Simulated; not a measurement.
# K2Pt at 2 levels of theory: results, times and hardware

The system is a crystal of composition K2Pt. A relaxation of cell and atoms at the r²SCAN level (3 atoms, 12×12×12 k mesh) finished in 15 min, on 1 thread of an Arm Neoverse V1.

Starting cell: 3 atoms, space group R-3m, edges of 7.086 Å, angles of 36°, 36.70 Å³ per atom. Relaxations of cell and atoms, computed with an electronic-structure code. Settings: a 12×12×12 k mesh; no spin polarisation. Each one ran with 1 thread of an Arm Neoverse V1.
- PBE (plane waves to 420 eV with PAW): 7.2 min; relaxed volume 37.58 Å³/atom, gap 1.32 eV
- r²SCAN (plane waves to 500 eV with PAW; also fields on a grid): 15 min; relaxed volume 35.81 Å³/atom, gap 1.57 eV

No cost ratio is given, since the runs differ in settings.

The r²SCAN run was launched with `dft run input.yaml --threads 1 --pin off --max-ram 3072MiB --backend cpu --events-out ev --progress --plain --runs-dir out`.

Each time is the wall time of a single run on a shared host, where other jobs can slow it. The program was a development build of December 2026, and later builds may differ in speed. Gaps are read on the k mesh, which can miss the band edges. Results belong to these settings; their convergence is not shown here.
